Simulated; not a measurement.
# Ti8AlC8 at 3 levels of theory: results, times and hardware

The system is a supercell of composition Ti8AlC8. A run at the r²SCAN level (17 atoms, 4×4×4 k mesh) finished in 12 s, on 8 threads of an Intel Xeon Platinum 8259CL (Cascade Lake). Every run below took under a minute.

Cell: 17 atoms, edges of 6.127 Å, angles of 60°, 9.57 Å³ per atom. Single points with forces, computed with an electronic-structure code. Settings: a 4×4×4 k mesh; no spin polarisation. Each one ran with 8 threads of an Intel Xeon Platinum 8259CL (Cascade Lake).

| Method | Basis | Gap (eV) | Largest force (eV/Å) | Wall time |
| --- | --- | --- | --- | --- |
| LDA | PAW (an earlier set), 420 eV | none | 0.174 | 5.6 s |
| PBEsol | PAW (an earlier set), 420 eV | none | 0.094 | 5.5 s |
| r²SCAN | PAW (an earlier set), 500 eV | none | 0.347 | 12 s |

No ratio to LDA is drawn for r²SCAN, since the runs differ in settings.

The r²SCAN run was launched with `dft run input.yaml --threads 8 --pin off --max-ram 19783MiB --backend cpu --events-out ev --progress --plain --runs-dir out`.

Times are wall-clock times, each measured once on a shared host, where other jobs can slow it. The program was a development build of December 2026, and later builds may differ in speed. The results hold for the settings shown, and need not be converged.
